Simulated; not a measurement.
ZrH4O4 at 2 levels of theory: results, times and hardware

ZrH4O4 has 9 atoms, and is taken here with a charge of +1 and with spin multiplicity 2. A run at the PBE0-D4/def2-TZVP level (188 basis functions) took 4.7 s, on 4 threads of an Arm Neoverse V1, building on an earlier run.

Neighbour distances: Zr–O 1.88 to 2.15 Å, O–O 1.35 Å, Zr–H 1.91 Å, O–H 0.97 to 1.00 Å. Single points, computed with an electronic-structure code. Settings: def2-TZVP (188 functions); unrestricted; no search from other starts; core potential; started from an earlier run. Hardware for each run: 4 threads of an Arm Neoverse V1.

Method   Energy (hartree)  Wall time
PBE-D4   −349.96594        3.2 s
PBE0-D4  −349.90757        4.7 s

No ratio is drawn from the two times, because of a start from an earlier run.

The PBE0-D4 run was launched with:
    dft run in.yaml --threads 4 --pin off --events-out ev --progress --plain --max-ram 3916MiB

Times are wall-clock times, each measured once on a shared host, where other jobs can slow it. The program was a development build of December 2026, and later builds may differ in speed. The results hold for the settings shown, and need not be converged.
